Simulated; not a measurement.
# CrN3H9F3: results and run times by method

CrN3H9F3 has 16 atoms, and is taken here with a charge of −1 and with spin multiplicity 1. A run at the B2PLYP/def2-TZVPD level (360 basis functions) finished in 52 s, on 4 threads of an Arm Neoverse V1, building on an earlier run. Every run below took under a minute.

Neighbour distances: Cr–F 1.97 to 2.05 Å, Cr–N 2.16 to 2.18 Å, N–H 1.01 to 1.03 Å. Single points, computed with an electronic-structure code. Settings: no search from other starts; started from an earlier run. Each run used 4 threads of an Arm Neoverse V1.

| Method | Basis | Energy (hartree) | HOMO–LUMO gap (eV) | Wall time | Notes |
| --- | --- | --- | --- | --- | --- |
| LDA | def2-TZVPD (360 functions) | −1508.51560 | – | 7.5 s |  |
| PBE-D4 | def2-TZVPD (360 functions) | −1513.34287 | – | 20 s |  |
| r²SCAN-D4 | def2-TZVPD (360 functions) | −1513.80010 | 0.14 | 39 s |  |
| HF | STO-3G (57 functions) | −1492.54258 | 13.61 | 0.70 s |  |
| PBE0-D4 | def2-TZVPD (360 functions) | −1513.34382 | 1.80 | 46 s |  |
| B2PLYP | def2-TZVPD (360 functions) | −1513.54665 | – | 52 s | 11 frozen orbitals |

No ratio to PBE-D4/def2-TZVPD is drawn for r²SCAN-D4/def2-TZVPD, PBE0-D4/def2-TZVPD or B2PLYP/def2-TZVPD, because of a start from an earlier run. The highest filled level lies above zero in at least one run, where the extra charge is then held only by the finite basis.

The B2PLYP/def2-TZVPD run was launched with `dft run in.yaml --threads 4 --pin off --events-out ev --progress --plain --max-ram 8704MiB`.

Each time is the wall time of a single run on a shared host, where other jobs can slow it. The program was a development build of December 2026, and later builds may differ in speed. Results belong to these settings; their convergence is not shown here.
